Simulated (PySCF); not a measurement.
# C7H9OP: results and run times by method

C7H9OP (SMILES C=CC1=CP(C)(=O)C=C1) has 18 atoms, and is taken here as neutral and with spin multiplicity 1. An NMR calculation at the PBE0/pcSseg-1 level (205 basis functions) finished in 39 s in PySCF, on 1 thread of an Arm Neoverse V1. Every run below took under five minutes.

Neighbour distances: P–O 1.47 Å, C–P 1.81 to 1.83 Å, C–C 1.33 to 1.47 Å, C–H 1.08 to 1.09 Å. NMR calculation with field gradients and a triplet excitation, computed with PySCF 2.14.0 (with in-house routines). Settings: pcSseg-1 (205 functions); density fitting. PBE0 took 39 s on 1 thread of an Arm Neoverse V1. Result: mean C shielding 64.6 ppm, mean H shielding 26.98 ppm, HOMO–LUMO gap 4.70 eV.

Another geometry was used too. Neighbour distances: P–O 1.49 Å, C–P 1.81 to 1.82 Å, C–C 1.34 to 1.49 Å, C–H 1.09 to 1.10 Å. TDDFT calculation with polarisability, run with PySCF 2.14.0 (with in-house routines). Settings: def2-SVPD (259 functions); density fitting; continuum solvent, acetone. CAM-B3LYP (6 singlets) took 63 s on 1 thread of an Arm Neoverse V2. Result: lowest singlet excitation 4.05 eV, HOMO–LUMO gap 7.03 eV.

Each time is the wall time of a single run on a shared host, where other jobs can slow it. Results belong to these settings; their convergence is not shown here.
